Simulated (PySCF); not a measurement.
# The cost of calculations on C4H14Si2

C4H14Si2 (SMILES C[SiH2][Si](C)(C)C) has 20 atoms, and is taken here as neutral and with spin multiplicity 1. An NMR calculation at the PBE0/pcSseg-1 level (186 basis functions) needed 34 s in PySCF, on 1 thread of an Arm Neoverse V1. Every run below took under a minute.

Neighbour distances: Si–Si 2.35 Å, Si–C 1.89 Å, Si–H 1.50 Å, C–H 1.10 Å. NMR calculations, computed with PySCF 2.14.0 (with in-house routines). Settings: pcSseg-1 (186 functions); density fitting. Each run used 1 thread of an Arm Neoverse V1.

| Method | Mean C shielding (ppm) | Mean H shielding (ppm) | HOMO–LUMO gap (eV) | Wall time | Notes |
| --- | --- | --- | --- | --- | --- |
| PBE0 | 188.2 | 30.61 | 7.90 | 34 s | also field gradients and fields on a grid |
| ωB97X-D | 188.5 | 30.75 | 11.43 | 30 s |  |

No ratio is drawn from the two times, since the runs differ in settings.

Times are wall-clock times, each measured once on a shared host, where other jobs can slow it. The results hold for the settings shown, and need not be converged.
